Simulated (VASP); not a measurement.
# The cost of calculations on Mo

The system is a crystal of composition Mo. A relaxation of cell and atoms at the r²SCAN level (2 atoms, 8×8×8 k mesh) finished in 8.7 min in VASP, with 1 MPI rank on an Intel Xeon Platinum 8488C (Sapphire Rapids).

Starting cell: 2 atoms, space group I4_1/amd, edges of 3.734 Å, angles of 97.4°, 97.4° and 137.8°, 16.31 Å³ per atom. Relaxations of cell and atoms, run with VASP 6.6.1. Settings: plane waves to 600 eV with PAW (Mo_sv); no spin polarisation.

| Method | k mesh | Relaxed volume (Å³/atom) | Gap (eV) | Wall time | Hardware |
| --- | --- | --- | --- | --- | --- |
| PBEsol | 18×18×18 | 16.37 | none | 41 min | 1 MPI rank, virtual AMD Turin |
| r²SCAN | 8×8×8 | 16.78 | none | 8.7 min | 1 MPI rank, Intel Xeon Platinum 8488C (Sapphire Rapids) |

No cost ratio is given, since the runs differ in hardware and settings. The time of r²SCAN includes a first step with PBE, which took 19 s. A busy host probably lengthened the run of PBEsol.

Each step of the r²SCAN run was launched with `mpirun -np 1 vasp_std > vasp.out`.

Times are wall-clock times, each measured once on a shared host, where other jobs can slow it. The results hold for the settings shown, and need not be converged.
